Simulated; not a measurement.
# What LDA and CCSD(T) cost for C3H5ClF2

C3H5ClF2 (SMILES FCC(Cl)CF) has 11 atoms, and is taken here as neutral and with spin multiplicity 1. A run at the CCSD(T)/def2-TZVPP level (267 basis functions) needed 86 s, on 4 threads of an AMD EPYC 9R45 (Zen 5). Every run below took under five minutes.

Neighbour distances: C–Cl 1.78 Å, C–F 1.37 Å, C–C 1.51 Å, C–H 1.09 to 1.10 Å. Single points, computed with an electronic-structure code. Each run used 4 threads of an AMD EPYC 9R45 (Zen 5).

| Method | Basis | Energy (hartree) | Correlation energy (hartree) | HOMO–LUMO gap (eV) | Dipole (D) | Wall time | Notes |
| --- | --- | --- | --- | --- | --- | --- | --- |
| LDA | def2-TZVPP (267 functions) | −773.50269 | – | 6.57 | – | 0.55 s |  |
| BLYP-D4 | def2-TZVPP (267 functions) | −777.28701 | – | 6.62 | – | 0.85 s |  |
| B97M-V | def2-TZVPP (267 functions) | −777.16033 | – | 7.45 | – | 3.0 s |  |
| r²SCAN-D4 | def2-TZVPP (267 functions) | −777.16821 | – | 7.27 | 2.95 | 1.6 s | also forces |
| HSE06-D4 | def2-TZVPP (267 functions) | −776.85158 | – | 8.43 | – | 1.4 s |  |
| PBE0-D4 | def2-TZVPP (267 functions) | −776.87471 | – | 9.23 | – | 1.2 s |  |
| r²SCAN0-D4 | def2-TZVPP (267 functions) | −777.12815 | – | 9.62 | – | 1.9 s |  |
| PBE-QIDH | def2-TZVPP (267 functions) | −776.74481 | – | – | – | 2.2 s | 10 frozen orbitals |
| MP2 | def2-QZVPP (505 functions) | −776.34755 | −1.29565 | – | – | 10 s | 10 frozen orbitals |
| RPA@PBE | def2-TZVPP (267 functions) | −776.84569 | −1.88858 | – | – | 2.4 s | 10 frozen orbitals |
| CCSD(T) | def2-TZVPP (267 functions) | −776.30747 | −1.28225 | – | – | 86 s | 10 frozen orbitals |

With matching settings and hardware, PBE-QIDH/def2-TZVPP took about 0.75 times as long as B97M-V/def2-TZVPP, RPA@PBE/def2-TZVPP about 0.78 times and CCSD(T)/def2-TZVPP about 29 times. A ratio under one can come from fewer iterations or a quieter host. No ratio to B97M-V/def2-TZVPP is drawn for MP2/def2-QZVPP, since the runs differ in settings.

The CCSD(T)/def2-TZVPP run was launched with `dft run in.yaml --threads 4 --pin off --events-out ev --progress --plain --max-ram 10444MiB`.

Each time is the wall time of a single run on a shared host, where other jobs can slow it. The times of the program are those of a development build of December 2026. Unless noted, its times include a search for a lower state from other starts. Results belong to these settings; their convergence is not shown here.
